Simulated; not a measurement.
Timings for RuC32: PBE, HSE06 and more

The system is a supercell of composition RuC32 with a charge of +2 per cell. A run at the HSE06 level (33 atoms, 1×1×1 shifted k mesh) took 8.5 s, on 8 threads of an Intel Xeon 6975P-C (Granite Rapids), building on an earlier run.

Cell: 33 atoms, edges of 6.186 Å, angles of 109.5°, 5.52 Å³ per atom. Single points with forces, run with an electronic-structure code. Settings: a 1×1×1 shifted k mesh; no spin polarisation. Each one ran with 8 threads of an Intel Xeon 6975P-C (Granite Rapids).

Method  Basis                         Gap (eV)  Largest force (eV/Å)  Wall time  Notes
LDA     PAW (an earlier set), 420 eV  1.75      0.195                 1.1 s
PBE     PAW (an earlier set), 550 eV  1.80      0.028                 1.3 s
r²SCAN  PAW (an earlier set), 500 eV  1.99      0.783                 1.9 s
HSE06   PAW (an earlier set), 420 eV  –         0.475                 8.5 s      started from an earlier run; also populations and analysis of states

No ratio to PBE is drawn for r²SCAN or HSE06, since the runs differ in settings. At one k point in this cell, the results of HSE06 may be off.

The HSE06 run was launched with:
    dft run input.yaml --threads 8 --pin off --max-ram 19783MiB --backend cpu --events-out ev --progress --plain --runs-dir out

Each time is the wall time of a single run on a shared host, where other jobs can slow it. The times of the program are those of a development build of December 2026. Gaps lie between the cell's highest filled and lowest empty level on the k mesh. The 1×1×1 mesh is coarse, and a denser one would cost more. The results hold for the settings shown, and need not be converged.
